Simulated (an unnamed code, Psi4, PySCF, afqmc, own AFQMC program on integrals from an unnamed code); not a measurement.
# What PBE and CCSD(T) cost for H3O

H3O has 4 atoms, and is taken here with a charge of +1 and with spin multiplicity 3, which need not be its ground state. A run at the CCSD(T)/def2-QZVPP level (147 basis functions) took 14 s in the unnamed code, on 4 threads of an AMD EPYC 7R43 (Zen 3).

Neighbour distances: O–H 0.98 Å. Single points, run with the unnamed code.

| Method | Basis | Energy (hartree) | Correlation energy (hartree) | Wall time | Hardware | Notes |
| --- | --- | --- | --- | --- | --- | --- |
| BLYP | cc-pVDZ (29 functions) | −76.28662 | – | 0.39 s | 1 thread, Arm Neoverse V2 | unrestricted |
| PBE | cc-pVDZ (29 functions) | −76.21940 | – | 0.39 s | 1 thread, Arm Neoverse V2 | unrestricted |
| r²SCAN | cc-pVDZ (29 functions) | −76.26558 | – | 0.45 s | 1 thread, Intel Xeon 6975P-C (Granite Rapids) | unrestricted |
| HF | cc-pVDZ (29 functions) | −75.92865 | – | 0.09 s | 1 thread, Arm Neoverse V2 | unrestricted |
| B3LYP | cc-pVDZ (29 functions) | −76.30436 | – | 0.36 s | 1 thread, Arm Neoverse V2 | unrestricted |
| HSE06 | 6-31G (15 functions) | −76.18550 | – | 0.24 s | 1 thread, Intel Xeon 6975P-C (Granite Rapids) | unrestricted |
| r²SCAN0 | cc-pVDZ (29 functions) | −76.25616 | – | 0.88 s | 1 thread, Arm Neoverse V2 | unrestricted |
| B2PLYP | cc-pVDZ (29 functions) | −76.23208 | – | 0.45 s | 1 thread, Arm Neoverse V2 | 1 frozen orbital; unrestricted |
| MP2 | STO-3G (8 functions) | −74.93643 | −0.03671 | 0.06 s | 1 thread, Arm Neoverse V2 | 1 frozen orbital; restricted open-shell; scalar-relativistic; also forces |
| RPA@PBE | cc-pVDZ (29 functions) | −76.22082 | −0.29969 | 0.42 s | 1 thread, Arm Neoverse V2 | 1 frozen orbital; unrestricted |
| FIC-NEVPT4(SD)(4,5) | cc-pVDZ (29 functions) | −76.11781 | – | 0.34 s | 1 thread, Arm Neoverse V2 | frozen core; restricted open-shell; no search from other starts |
| CCSD(T) | cc-pVDZ (29 functions) | −76.11999 | −0.19134 | 0.88 s | 1 thread, Arm Neoverse V2 | 1 frozen orbital; unrestricted; also forces |
| CCSD(T) | def2-QZVPP (147 functions) | −76.22331 | −0.25352 | 14 s | 4 threads, AMD EPYC 7R43 (Zen 3) | 1 frozen orbital; unrestricted |
| CCSDT | cc-pVDZ (29 functions) | −76.12248 | −0.19385 | 14 s | 1 thread, Intel Xeon 6975P-C (Granite Rapids) | no frozen orbitals; unrestricted; density fitting; also forces |
| CCSDT(Q) | cc-pVDZ (29 functions) | −76.12063 | −0.19198 | 3.4 s | 1 thread, Arm Neoverse V2 | 1 frozen orbital; unrestricted |
| CCSDTQ | 6-31G (15 functions) | −75.99959 | −0.11638 | 13 s | 1 thread, Arm Neoverse V1 | 1 frozen orbital; unrestricted |
| full CI | 6-31G (15 functions) | −75.99959 | – | 2.5 s | 1 thread, Arm Neoverse V1 | 1 frozen orbital; restricted open-shell |

No ratio to PBE/cc-pVDZ is drawn for the higher levels, because of different hardware or settings or searches for a lower state. CCSDT(Q)/cc-pVDZ lies 0.64 millihartree below CCSD(T)/cc-pVDZ.

The geometry is the same as above. Single point, run with afqmc (an in-house AFQMC program). Settings: cc-pVDZ (29 functions); unrestricted; 8 correlated electrons; integrals made beforehand. AFQMC/CISD (phaseless, with the CISD trial state; statistical error 0.25 millihartree) result: energy −76.12051 hartree.

Neighbour distances: O–H 0.98 Å. Single points, run with Psi4 1.11. Settings: aug-cc-pVTZ (115 functions); unrestricted.

| Method | Energy (hartree) | Correlation energy (hartree) | Notes |
| --- | --- | --- | --- |
| PBE | −76.25448 | – | also forces |
| r²SCAN | −76.30080 | – | also forces |
| HF | −75.96324 | – |  |
| B3LYP | −76.33951 | – | also forces |
| DSD-PBEP86 | −76.21778 | – | 1 frozen orbital; density fitting for correlation |
| MP2 | −76.18178 | −0.21855 | 1 frozen orbital |
| MP3 | −76.19636 | −0.23313 | 1 frozen orbital |
| CCSD | −76.19821 | −0.23498 | 1 frozen orbital |

MP2 gives 93 % of the correlation energy of CCSD.

Neighbour distances: O–H 0.98 Å. Single points, run with PySCF 2.14.0. Settings: aug-cc-pVTZ (115 functions); unrestricted. Hardware for each run: 1 thread of an Arm Neoverse V2.

| Method | Energy (hartree) | Correlation energy (hartree) | Notes |
| --- | --- | --- | --- |
| PBE | −76.25478 | – |  |
| r²SCAN | −76.30088 | – |  |
| B3LYP | −76.33963 | – |  |
| B2PLYP | −76.28118 | – | 1 frozen orbital |
| CCSD(T) | −76.20478 | −0.24205 | 1 frozen orbital |

The CCSD(T)/def2-QZVPP run was launched with `dft run in.yaml --threads 4 --pin off --events-out ev --progress --plain --max-ram 9574MiB`.

Each time is the wall time of a single run on a shared host, where other jobs can slow it. The times of the unnamed code are those of a development build of December 2026. Unless noted, its times include a search for a lower state from other starts. Results belong to these settings; their convergence is not shown here.
